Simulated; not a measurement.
The cost of calculations on MoRu2

The system is a crystal of composition MoRu2. A run at the r²SCAN level (6 atoms, 12×12×8 k mesh) took 54 s, on 4 threads of an Intel Xeon Platinum 8375C (Ice Lake). Every run below took under a minute.

Cell: 6 atoms, space group P-62m, edges of 4.781, 4.781 and 4.374 Å, angles of 90°, 90° and 120°, 14.43 Å³ per atom. Single points with forces and stress, run with an electronic-structure code. Settings: no spin polarisation. Each run used 4 threads of an Intel Xeon Platinum 8375C (Ice Lake).

Method  Basis        k mesh   Gap (eV)  Pressure (GPa)  Largest force (eV/Å)  Wall time  Notes
PBE     PAW, 420 eV  6×6×4    none      −0.3            0.030                 1.6 s
PBEsol  PAW, 420 eV  12×12×8  none      −9.5            0.029                 36 s       also bands on a path, DOS, Bader charges, populations and fields on a grid
r²SCAN  PAW, 500 eV  12×12×8  none      −5.2            0.030                 54 s       also bands on a path, DOS, Bader charges, populations and fields on a grid

No ratio to PBE is drawn for r²SCAN, since the runs differ in settings.

The r²SCAN run was launched with:
    dft run input.yaml --threads 4 --pin off --max-ram 8192MiB --backend cpu --events-out ev --progress --plain --runs-dir out

Each time is the wall time of a single run on a shared host, where other jobs can slow it. The program was a development build of December 2026, and later builds may differ in speed. Results belong to these settings; their convergence is not shown here.
